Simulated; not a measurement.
CH5O2Sc: results and run times by method

CH5O2Sc has 9 atoms, and is taken here as neutral and with spin multiplicity 3, which need not be its ground state. A run at the r²SCAN-D4/def2-SVP level (98 basis functions) needed 2.4 s, on 2 threads of an Intel Xeon Platinum 8488C (Sapphire Rapids). Every run below took under ten seconds.

Neighbour distances include: Sc–O 1.89 Å, Sc–C 2.34 Å, Sc–H 1.76 Å, O–H 0.96 Å. Single points, run with an electronic-structure code. Settings: unrestricted. Hardware for each run: 2 threads of an Intel Xeon Platinum 8488C (Sapphire Rapids).

Method     Basis                    Energy (hartree)  Wall time  Notes
r²SCAN-D4  def2-SVP (98 functions)  −951.84309        2.4 s      no search from other starts
HF         STO-3G (38 functions)    −940.17964        0.34 s

No ratio is drawn from the two times, since the runs differ in settings.

The r²SCAN-D4/def2-SVP run was launched with:
    dft run input.yaml --threads 2 --pin off --max-ram 5220MiB --events-out events.jsonl --progress --plain --runs-dir runs

Each time is the wall time of a single run on a shared host, where other jobs can slow it. The times of the program are those of a development build of December 2026. Unless noted, its times include a search for a lower state from other starts. Results belong to these settings; their convergence is not shown here.
